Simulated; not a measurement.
# C2H8BNSi2: results and run times by method

C2H8BNSi2 has 14 atoms, and is taken here as neutral and with spin multiplicity 1. A run at the CCSD(T)/def2-SVP level (132 basis functions) needed 49 s, on 2 threads of an AMD EPYC (Zen 3). Every run below took under a minute.

Neighbour distances include: Si–Si 2.67 Å, Si–N 1.75 to 1.76 Å, Si–C 1.90 Å, C–C 1.36 Å. Single points, run with an electronic-structure code. Hardware for each run: 2 threads of an AMD EPYC (Zen 3).
- MP2 (def2-TZVPP, 320 functions; 14 frozen orbitals): 34 s; energy −738.34039 hartree, correlation energy −0.86030 hartree
- CCSD(T) (def2-SVP, 132 functions; 14 frozen orbitals): 49 s; energy −737.88220 hartree, correlation energy −0.79166 hartree

No ratio is drawn from the two times, since the runs differ in settings.

The CCSD(T)/def2-SVP run was launched with `dft run input.yaml --threads 2 --pin off --max-ram 5220MiB --events-out events.jsonl --progress --plain --runs-dir runs`.

Each time is the wall time of a single run on a shared host, where other jobs can slow it. The program was a development build of December 2026, and later builds may differ in speed. Unless noted, its times include a search for a lower state from other starts. Results belong to these settings; their convergence is not shown here.
